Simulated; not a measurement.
# CHClF: results and run times by method

CHClF has 4 atoms, and is taken here with a charge of +1 and with spin multiplicity 1. A run at the B3LYP-D4/def2-TZVPP level (118 basis functions) took 1.1 s, on 2 threads of an Arm Neoverse V2.

Neighbour distances: C–F 1.24 Å, C–H 1.12 Å. No bond of normal length joins CHF and Cl, which come within 2.16 Å. Single points, run with an electronic-structure code. Settings: def2-TZVPP (118 functions). Each one ran with 2 threads of an Arm Neoverse V2.
- PBE-D4: 1.8 s; energy −597.89919 hartree
- r²SCAN-D4: 4.4 s; energy −598.11675 hartree
- B3LYP-D4: 1.1 s; energy −598.22872 hartree
- PBE0-D4: 0.80 s; energy −597.90459 hartree, HOMO–LUMO gap 2.41 eV
- ωB97M-V: 3.0 s; energy −598.12670 hartree

On like hardware and at like settings, r²SCAN-D4 took about 2.5 times as long as PBE-D4, and ωB97M-V about 1.7 times. No ratio to PBE-D4 is drawn for PBE0-D4, because of a very short run.

The B3LYP-D4 run was launched with `dft run in.yaml --threads 2 --pin off --events-out ev --progress --plain --max-ram 4352MiB`.

Times are wall-clock times, each measured once on a host shared with other jobs, which makes it rough. The times of the program are those of a development build of December 2026. Unless noted, its times include a search for a lower state from other starts. Results belong to these settings; their convergence is not shown here.
